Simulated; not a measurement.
# The cost of calculations on EuPdTl2

The system is a periodic cell of composition EuPdTl2. A run at the r²SCAN level (24 atoms, 3×3×3 k mesh) needed 2.7 min, on 8 threads of an Arm Neoverse V2.

Cell: 24 atoms, space group Cmcm, edges of 8.054, 8.540 and 8.540 Å, angles of 102.2°, 90° and 90°, 23.92 Å³ per atom. Single point with forces, stress, populations and fields on a grid, computed with an electronic-structure code. Settings: plane waves to 420 eV with PAW; a 3×3×3 k mesh; spin-polarised. PBEsol took 1.9 min on 8 threads of an Intel Xeon Platinum 8375C (Ice Lake). Result: no gap, pressure −0.1 GPa, largest force 0.040 eV/Å, net moment 41.72 μB.

Another cell: 24 atoms, space group Cmcm, edges of 8.146, 8.655 and 8.655 Å, angles of 101.2°, 90° and 90°, 24.94 Å³ per atom. Single point with forces, stress and populations, computed with an electronic-structure code. Settings: plane waves to 500 eV with PAW; a 3×3×3 k mesh; spin-polarised. r²SCAN took 2.7 min on 8 threads of an Arm Neoverse V2. Result: no gap, pressure 0.0 GPa, largest force 0.057 eV/Å, net moment 43.05 μB.

The r²SCAN run was launched with `dft run input.yaml --threads 8 --pin off --max-ram 14336MiB --backend cpu --events-out ev --progress --plain --runs-dir out`.

Each time is the wall time of a single run on a shared host, where other jobs can slow it. The program was a development build of December 2026, and later builds may differ in speed. Some runs may not have reached the lowest state. The results hold for the settings shown, and need not be converged.
